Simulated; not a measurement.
# How long does PBE0 take for C4H5O2?

C4H5O2 (SMILES CC(O)=C[C]=O) has 11 atoms, and is taken here as neutral and with spin multiplicity 2. A run at the PBE0-D4/def2-SVP level (109 basis functions) finished in 2.1 s, on 4 threads of an Arm Neoverse V1. Every run below took under a minute.

Neighbour distances: C–O 1.19 to 1.34 Å, C–C 1.35 to 1.48 Å, O–H 0.96 Å, C–H 1.08 to 1.09 Å. Single points, run with an electronic-structure code. Settings: unrestricted. Each one ran with 4 threads of an Arm Neoverse V1.

| Method | Basis | Energy (hartree) | Wall time | Notes |
| --- | --- | --- | --- | --- |
| LDA | def2-TZVPP | −303.43074 | 2.4 s |  |
| PBE-D4 | def2-TZVPP | −305.58958 | 4.5 s |  |
| r²SCAN-D4 | def2-TZVPP | −305.77676 | 9.6 s |  |
| B3LYP-D4 | def2-TZVPP | −305.95473 | 6.1 s |  |
| PBE0-D4 | def2-SVP (109 functions) | −305.24664 | 2.1 s |  |
| ωB97M-V | def2-TZVPP | −305.82493 | 16 s |  |
| B2PLYP | def2-TZVPP | −305.70096 | 10 s | 6 frozen orbitals |

No ratio to PBE-D4/def2-TZVPP is drawn for the higher levels, because of different settings or searches for a lower state.

The PBE0-D4/def2-SVP run was launched with `dft run input.yaml --threads 4 --pin off --max-ram 10240MiB --backend cpu --events-out ev --progress --plain --runs-dir out`.

Each time is the wall time of a single run on a shared host, where other jobs can slow it. The times of the program are those of a development build of December 2026. Unless noted, its times include a search for a lower state from other starts. The results hold for the settings shown, and need not be converged.
